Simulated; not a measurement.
# Timings for MgZn2S3: PBE and r²SCAN

The system is a crystal of composition MgZn2S3. A run at the r²SCAN level (6 atoms, 10×10×10 k mesh) took 24 s, on 2 threads of an Arm Neoverse V2.

Cell: 6 atoms, space group I4/mmm, edges of 8.075 Å, angles of 154.1°, 154.1° and 36.9°, 16.70 Å³ per atom. Single points with forces, stress and bands on a path, run with an electronic-structure code. Settings: a 10×10×10 k mesh; no spin polarisation. Each one ran with 2 threads of an Arm Neoverse V2.

| Method | Basis | Gap (eV) | Pressure (GPa) | Largest force (eV/Å) | Wall time |
| --- | --- | --- | --- | --- | --- |
| PBE | PAW, 420 eV | 0.45 | 1.9 | 0.021 | 7.9 s |
| r²SCAN | PAW, 500 eV | 0.90 | 0.0 | 0.003 | 24 s |

No ratio is drawn from the two times, since the runs differ in settings.

The r²SCAN run was launched with `dft run input.yaml --threads 2 --pin off --max-ram 3686MiB --backend cpu --events-out ev --progress --plain --runs-dir out`.

Each time is the wall time of a single run on a shared host, where other jobs can slow it. The times of the program are those of a development build of December 2026. Gaps are read on the k mesh, which can miss the band edges. The results hold for the settings shown, and need not be converged.
